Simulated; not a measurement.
# Zr2Cl: results and run times by method

The system is a crystal of composition Zr2Cl. A run at the r²SCAN level (6 atoms, 12×12×2 k mesh) took 51 s, on 1 thread of an Intel Xeon at 2.5 GHz (Skylake/Cascade Lake). Every run below took under five minutes.

Cell: 6 atoms, space group P-3m1, edges of 3.341, 3.341 and 15.212 Å, angles of 90°, 90° and 120°, 24.50 Å³ per atom. Single points with forces and stress, run with an electronic-structure code. Settings: a 12×12×2 k mesh; no spin polarisation. Each run used 1 thread of an Intel Xeon at 2.5 GHz (Skylake/Cascade Lake).

| Method | Basis | Gap (eV) | Pressure (GPa) | Largest force (eV/Å) | Wall time | Notes |
| --- | --- | --- | --- | --- | --- | --- |
| PBE | PAW, 420 eV | none | 0.0 | 0.002 | 3.3 min | also bands on a path, DOS, Bader charges, populations and fields on a grid |
| r²SCAN | PAW, 500 eV | none | 0.1 | 0.156 | 51 s |  |

No cost ratio is given, since the runs differ in settings.

The r²SCAN run was launched with `dft run input.yaml --threads 1 --pin off --max-ram 2560MiB --backend cpu --events-out ev --progress --plain --runs-dir out`.

Times are wall-clock times, each measured once on a host shared with other jobs, which makes it rough. The times of the program are those of a development build of December 2026. Results belong to these settings; their convergence is not shown here.
